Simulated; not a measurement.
Mg14NbSn at 2 levels of theory: results, times and hardware

The system is a crystal of composition Mg14NbSn. A run at the r²SCAN level (16 atoms, 6×6×4 k mesh) took 3.0 min, on 1 thread of an Arm Neoverse V1. Every run below took under five minutes.

Cell: 16 atoms, space group P-6m2, edges of 6.319, 6.319 and 10.277 Å, angles of 90°, 90° and 120°, 22.21 Å³ per atom. Single points with forces, stress, populations and field gradients, run with an electronic-structure code. Settings: no spin polarisation. Each run used 1 thread of an Arm Neoverse V1.

Method  Basis        k mesh  Gap (eV)  Pressure (GPa)  Largest force (eV/Å)  Wall time  Notes
PBE     PAW, 420 eV  6×6×3   none      −0.2            0.077                 70 s       also fields on a grid
r²SCAN  PAW, 500 eV  6×6×4   none      −0.9            0.064                 3.0 min

No ratio is drawn from the two times, since the runs differ in settings.

The r²SCAN run was launched with:
    dft run input.yaml --threads 1 --pin off --max-ram 2560MiB --backend cpu --events-out ev --progress --plain --runs-dir out

Each time is the wall time of a single run on a host shared with other jobs, which makes it rough. The times of the program are those of a development build of December 2026. The results hold for the settings shown, and need not be converged.
